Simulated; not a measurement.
# What PBE and PBE0 cost for Sn6

Sn6 has 6 atoms, and is taken here with a charge of +1 and with spin multiplicity 2. A run at the PBE0-D4/def2-TZVP level (300 basis functions) finished in 79 s, on 4 threads of an Arm Neoverse V1, building on an earlier run. Every run below took under five minutes.

Neighbour distances: Sn–Sn 2.85 to 3.38 Å. Single points, run with an electronic-structure code. Settings: def2-TZVP (300 functions); unrestricted; no search from other starts; core potential; started from an earlier run. Each one ran with 4 threads of an Arm Neoverse V1.
- PBE-D4 (also forces): 15 s; energy −1285.81810 hartree
- r²SCAN-D4: 37 s; energy −1286.27150 hartree
- PBE0-D4: 79 s; energy −1285.83691 hartree

No ratio to PBE-D4 is drawn for r²SCAN-D4 or PBE0-D4, since the runs differ in settings.

The PBE0-D4 run was launched with `dft run in.yaml --threads 4 --pin off --events-out ev --progress --plain --max-ram 6963MiB`.

Times are wall-clock times, each measured once on a shared host, where other jobs can slow it. The times of the program are those of a development build of December 2026. The results hold for the settings shown, and need not be converged.
